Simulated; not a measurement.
# GeNH3Cl at 10 levels of theory: results, times and hardware

GeNH3Cl has 6 atoms, and is taken here with a charge of +1 and with spin multiplicity 1. A run at the CCSD(T)/def2-TZVP level (134 basis functions) finished in 23 s, on 1 thread of an AMD EPYC 7R13 (Zen 3).

Neighbour distances: Ge–Cl 2.07 Å, Ge–N 1.74 Å, Ge–H 1.51 Å, N–H 1.02 Å. Single points, computed with an electronic-structure code. Settings: def2-TZVP (134 functions). Each run used 1 thread of an AMD EPYC 7R13 (Zen 3).

| Method | Energy (hartree) | Correlation energy (hartree) | Wall time | Notes |
| --- | --- | --- | --- | --- |
| PBE | −2592.98760 | – | 2.1 s |  |
| SVWN5 | −2588.46795 | – | 1.1 s |  |
| r²SCAN | −2593.48493 | – | 4.2 s |  |
| HF | −2590.88373 | – | 1.6 s |  |
| B3LYP | −2593.61680 | – | 3.3 s |  |
| PBE0-D4 | −2593.08178 | – | 2.6 s |  |
| ωB97M-V | −2593.39292 | – | 9.0 s |  |
| B2PLYP | −2593.01249 | – | 4.8 s | 15 frozen orbitals |
| MP2 | −2591.50237 | −0.61861 | 2.4 s | 15 frozen orbitals |
| CCSD(T) | −2591.55410 | −0.67035 | 23 s | 15 frozen orbitals |

At the same numerical settings on the same kind of machine, ωB97M-V took about 4.3 times as long as PBE, B2PLYP about 2.3 times and MP2 about 1.2 times. No ratio to PBE is drawn for CCSD(T), since the runs differ in settings. MP2 gives 92 % of the correlation energy of CCSD(T).

The CCSD(T) run was launched with `dft run job.yaml --threads 1 --pin off --max-ram 3480MiB --events-out events.jsonl --progress --plain --runs-dir runs`.

Times are wall-clock times, each measured once on a shared host, where other jobs can slow it. The times of the program are those of a development build of December 2026. Unless noted, its times include a search for a lower state from other starts. The results hold for the settings shown, and need not be converged.
